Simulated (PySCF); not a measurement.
# Timings for C4H7S2: SVWN5, PBE0 and more

C4H7S2 (SMILES [S-]C1CC1CS) has 13 atoms, and is taken here with a charge of −1 and with spin multiplicity 1. A run at the PBE0/def2-SVP level (127 basis functions) finished in 3.4 min in PySCF, on 1 thread of an Intel Xeon at 2.5 GHz (Skylake/Cascade Lake). Every run below took under ten minutes.

Neighbour distances: C–S 1.78 to 1.83 Å, C–C 1.50 to 1.51 Å, S–H 1.45 Å, C–H 1.08 to 1.09 Å. Single points with forces, computed with PySCF 2.14.0. Hardware for each run: 1 thread of an Intel Xeon at 2.5 GHz (Skylake/Cascade Lake).

| Method | Basis | Energy (hartree) | HOMO–LUMO gap (eV) | Wall time | Notes |
| --- | --- | --- | --- | --- | --- |
| SVWN5 | 6-311G** (166 functions) | −948.92491 | 3.83 | 3.8 min |  |
| HF | def2-SVP (127 functions) | −950.19798 | 11.12 | 74 s |  |
| B3LYP | 6-31G* (112 functions) | −953.01366 | 5.83 | 3.2 min | Cartesian functions |
| CAM-B3LYP | def2-SVP (127 functions) | −952.57108 | 7.84 | 5.9 min |  |
| PBE0 | def2-SVP (127 functions) | −952.19492 | 5.81 | 3.4 min |  |

No ratio to SVWN5/6-311G** is drawn for B3LYP/6-31G*, CAM-B3LYP/def2-SVP or PBE0/def2-SVP, since the runs differ in settings. The highest filled level lies above zero in at least one run, where the extra charge is then held only by the finite basis.

The PBE0/def2-SVP run was launched with `OMP_NUM_THREADS=1 python input.py`.

Times are wall-clock times, each measured once on a shared host, where other jobs can slow it. The results hold for the settings shown, and need not be converged.
